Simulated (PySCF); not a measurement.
# The cost of calculations on C4H15F3Si4

C4H15F3Si4 (SMILES C[Si](F)(F)[SiH2][SiH](F)[Si](C)(C)C) has 26 atoms, and is taken here as neutral and with spin multiplicity 1. A run at the B3LYP/def2-SVP level (245 basis functions) needed 29 s in PySCF, on 1 thread of an Intel Xeon at 2.8 GHz. Every run below took under five minutes.

Neighbour distances include: Si–Si 2.30 to 2.33 Å, Si–F 1.61 to 1.64 Å, Si–C 1.89 to 1.91 Å, Si–H 1.47 to 1.48 Å. NMR calculation, run with PySCF 2.14.0 (with in-house routines). Settings: 6-31G* (200 functions); density fitting. ωB97X-D took 70 s on 1 thread of an Intel Xeon at 2.8 GHz. Result: mean C shielding 196.5 ppm, mean H shielding 31.43 ppm, HOMO–LUMO gap 9.96 eV.

The geometry is the same as above. Single point, computed with PySCF 2.14.0 (with in-house routines). Settings: def2-SVP (245 functions); density fitting. B3LYP took 29 s on 1 thread of an Intel Xeon at 2.8 GHz. Result: energy −1618.53636 hartree, HOMO–LUMO gap 6.16 eV, dipole 3.49 D.

Each time is the wall time of a single run on a host shared with other jobs, which makes it rough. The results hold for the settings shown, and need not be converged.
